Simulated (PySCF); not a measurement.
# Timings for EuH3S3: PBE and r²SCAN

EuH3S3 has 7 atoms, and is taken here with a charge of −1 and with spin multiplicity 1. A run at the r²SCAN level (100 basis functions) took 7.0 s in PySCF, on 2 threads of an Arm Neoverse V1, building on an earlier run. Every run below took under ten seconds.

Neighbour distances: Eu–S 2.85 Å, S–H 1.35 Å. Single points with forces, computed with PySCF 2.14.0. Settings: Eu lcecp-0-SVP with ECP53, S def2-SVP, H def2-SVP (100 functions); density fitting; 7 f electrons in the core, outside the multiplicity; started from an earlier run. Each one ran with 2 threads of an Arm Neoverse V1.

| Method | Energy (hartree) | HOMO–LUMO gap (eV) | Wall time |
| --- | --- | --- | --- |
| PBE | −1225.08122 | 3.12 | 5.3 s |
| r²SCAN | −1225.53468 | 3.77 | 7.0 s |

No ratio is drawn from the two times, because of a start from an earlier run.

The r²SCAN run was launched with `OMP_NUM_THREADS=2 python run.py`.

Each time is the wall time of a single run on a shared host, where other jobs can slow it. The results hold for the settings shown, and need not be converged.
